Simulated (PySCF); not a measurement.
# C7H15B: results and run times by method

C7H15B (SMILES CCB1CCCCC1) has 23 atoms, and is taken here as neutral and with spin multiplicity 1. An NMR calculation at the PBE0/pcSseg-1 level (211 basis functions) finished in 76 s in PySCF, on 1 thread of an Intel Xeon at 2.7 GHz. Every run below took under five minutes.

Neighbour distances: C–C 1.52 to 1.53 Å, B–C 1.57 to 1.58 Å, C–H 1.10 to 1.11 Å. NMR calculations, computed with PySCF 2.14.0 (with in-house routines). Settings: pcSseg-1 (211 functions); density fitting. Hardware for each run: 1 thread of an Intel Xeon at 2.7 GHz.

| Method | Mean C shielding (ppm) | Mean H shielding (ppm) | HOMO–LUMO gap (eV) | Wall time | Notes |
| --- | --- | --- | --- | --- | --- |
| PBE0 | 159.7 | 30.02 | 7.45 | 76 s | also field gradients and fields on a grid |
| ωB97X-D | 160.8 | 30.20 | 11.23 | 69 s |  |

No ratio is drawn from the two times, since the runs differ in settings.

Each time is the wall time of a single run on a shared host, where other jobs can slow it. The results hold for the settings shown, and need not be converged.
